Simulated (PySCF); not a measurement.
# How long does PBE0 take for C8H6FN?

C8H6FN (SMILES Fc1cccc2cc[nH]c12) has 16 atoms, and is taken here as neutral and with spin multiplicity 1. An NMR calculation at the PBE0/pcSseg-1 level (200 basis functions) needed 26 s in PySCF, on 1 thread of an Arm Neoverse V2. Every run below took under a minute.

Neighbour distances include: C–F 1.36 Å, C–N 1.36 to 1.37 Å, C–C 1.36 to 1.42 Å, N–H 1.01 Å. NMR calculations, run with PySCF 2.14.0 (with in-house routines). Settings: density fitting. Each one ran with 1 thread of an Arm Neoverse V2.

| Method | Basis | Mean C shielding (ppm) | Mean H shielding (ppm) | HOMO–LUMO gap (eV) | Wall time | Notes |
| --- | --- | --- | --- | --- | --- | --- |
| OPBE | STO-3G (56 functions) | 134.3 | 26.50 | 4.43 | 11 s |  |
| BHandHLYP | pcSseg-1 (200 functions) | 56.8 | 24.49 | 7.55 | 24 s |  |
| PBE0 | pcSseg-1 (200 functions) | 59.7 | 24.33 | 5.77 | 26 s | also field gradients |

No ratio to OPBE/STO-3G is drawn for BHandHLYP/pcSseg-1 or PBE0/pcSseg-1, since the runs differ in settings.

Times are wall-clock times, each measured once on a shared host, where other jobs can slow it. Results belong to these settings; their convergence is not shown here.
